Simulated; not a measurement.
# Ag2Ga: results and run times by method

The system is a crystal of composition Ag2Ga. A run at the r²SCAN level (9 atoms, 6×6×12 k mesh) finished in 2.3 min, on 2 threads of an Intel Xeon at 2.5 GHz (Skylake/Cascade Lake). Every run below took under five minutes.

Cell: 9 atoms, space group P-62m, edges of 7.733, 7.733 and 2.912 Å, angles of 90°, 90° and 120°, 16.76 Å³ per atom. Single points with forces and stress, computed with an electronic-structure code. Settings: no spin polarisation.

| Method | Basis | k mesh | Gap (eV) | Pressure (GPa) | Largest force (eV/Å) | Wall time | Hardware | Notes |
| --- | --- | --- | --- | --- | --- | --- | --- | --- |
| PBE | PAW, 420 eV | 3×3×6 | none | 3.3 | 0.020 | 17 s | 1 thread, Arm Neoverse V1 |  |
| r²SCAN | PAW, 500 eV | 6×6×12 | none | −0.1 | 0.023 | 2.3 min | 2 threads, Intel Xeon at 2.5 GHz (Skylake/Cascade Lake) | also Bader charges and fields on a grid |

No cost ratio is given, since the runs differ in hardware and settings.

The r²SCAN run was launched with `dft run input.yaml --threads 2 --pin off --max-ram 4096MiB --backend cpu --events-out ev --progress --plain --runs-dir out`.

Each time is the wall time of a single run on a host shared with other jobs, which makes it rough. The times of the program are those of a development build of December 2026. Results belong to these settings; their convergence is not shown here.
